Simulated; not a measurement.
What r²SCAN and PBE0 cost for C7H4BN

C7H4BN (SMILES C#CB1C=CC=C1C#N) has 13 atoms, and is taken here as neutral and with spin multiplicity 3, which need not be its ground state. A run at the PBE0/def2-SVPD level (212 basis functions) finished in 34 s, on 2 threads of an Intel Xeon at 2.5 GHz (Skylake/Cascade Lake). Every run below took under a minute.

Neighbour distances: C–N 1.16 Å, C–C 1.22 to 1.49 Å, B–C 1.51 to 1.60 Å, C–H 1.08 to 1.09 Å. Single point, computed with an electronic-structure code. Settings: def2-SVPD (212 functions); unrestricted. PBE0 took 34 s on 2 threads of an Intel Xeon at 2.5 GHz (Skylake/Cascade Lake). Result: energy −347.91502 hartree.

Another geometry was used too. Neighbour distances: C–N 1.15 Å, C–C 1.21 to 1.47 Å, B–C 1.49 to 1.60 Å, C–H 1.05 to 1.08 Å. Single point, run with an electronic-structure code. Settings: def2-SVP (146 functions); unrestricted; no search from other starts. r²SCAN-D4 took 9.6 s on 2 threads of an Intel Xeon at 2.5 GHz (Skylake/Cascade Lake). Result: energy −348.12130 hartree.

The PBE0/def2-SVPD run was launched with:
    dft run input.yaml --threads 2 --pin off --max-ram 5220MiB --events-out events.jsonl --progress --plain --runs-dir runs

Each time is the wall time of a single run on a host shared with other jobs, which makes it rough. The program was a development build of December 2026, and later builds may differ in speed. Unless noted, its times include a search for a lower state from other starts. Results belong to these settings; their convergence is not shown here.
